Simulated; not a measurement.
# CH4BCl at 6 levels of theory: results, times and hardware

CH4BCl has 7 atoms, and is taken here as neutral and with spin multiplicity 1. A run at the CCSD(T)/def2-TZVPP level (160 basis functions) needed 23 s, on 2 threads of an Arm Neoverse V1. Every run below took under a minute.

Neighbour distances: B–C 1.39 Å, Cl–H 1.28 Å, C–H 1.08 to 1.09 Å, B–H 1.18 Å. No bond of normal length joins CH3B and HCl, which come within 2.57 Å. Single points, computed with an electronic-structure code. Settings: def2-TZVPP (160 functions). Each run used 2 threads of an Arm Neoverse V1.
- PBE-D4: 1.6 s; energy −525.23714 hartree
- r²SCAN-D4: 3.4 s; energy −525.44974 hartree
- B3LYP-D4: 2.0 s; energy −525.55965 hartree
- PBE0-D4: 2.1 s; energy −525.28537 hartree, HOMO–LUMO gap 5.85 eV
- ωB97M-V: 7.0 s; energy −525.46081 hartree
- CCSD(T) (7 frozen orbitals): 23 s; energy −524.87764 hartree, correlation energy −0.53612 hartree

At the same numerical settings on the same kind of machine, r²SCAN-D4 took about 2.2 times as long as PBE-D4, ωB97M-V about 4.5 times and CCSD(T) about 15 times.

The CCSD(T) run was launched with `dft run in.yaml --threads 2 --pin off --events-out ev --progress --plain --max-ram 4352MiB`.

Each time is the wall time of a single run on a host shared with other jobs, which makes it rough. The times of the program are those of a development build of December 2026. Unless noted, its times include a search for a lower state from other starts. Results belong to these settings; their convergence is not shown here.
